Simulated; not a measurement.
CHAgOS at 2 levels of theory: results, times and hardware

CHAgOS (SMILES O=C[S][Ag]) has 5 atoms, and is taken here as neutral and with spin multiplicity 1. A run at the CCSD(T)/def2-TZVP level (145 basis functions) needed 1.7 min, on 1 thread of an Arm Neoverse V1. Every run below took under five minutes.

Neighbour distances: Ag–S 2.42 Å, C–S 1.74 Å, C–O 1.22 Å, C–H 1.12 Å. Single points, computed with an electronic-structure code. Settings: core potential. Hardware for each run: 1 thread of an Arm Neoverse V1.

Method   Basis                       Energy (hartree)  Correlation energy (hartree)  HOMO–LUMO gap (eV)  Dipole (D)  Wall time  Notes
PBE0     def2-TZVPD (172 functions)  −658.92397        –                             4.19                3.55        11 s       also forces
CCSD(T)  def2-TZVP (145 functions)   −658.09253        −1.05215                      –                   –           1.7 min    7 frozen orbitals

No cost ratio is given, since the runs differ in settings.

The CCSD(T)/def2-TZVP run was launched with:
    dft run input.yaml --threads 1 --pin off --max-ram 2610MiB --events-out events.jsonl --progress --plain --runs-dir runs

Each time is the wall time of a single run on a host shared with other jobs, which makes it rough. The times of the program are those of a development build of December 2026. Unless noted, its times include a search for a lower state from other starts. The results hold for the settings shown, and need not be converged.
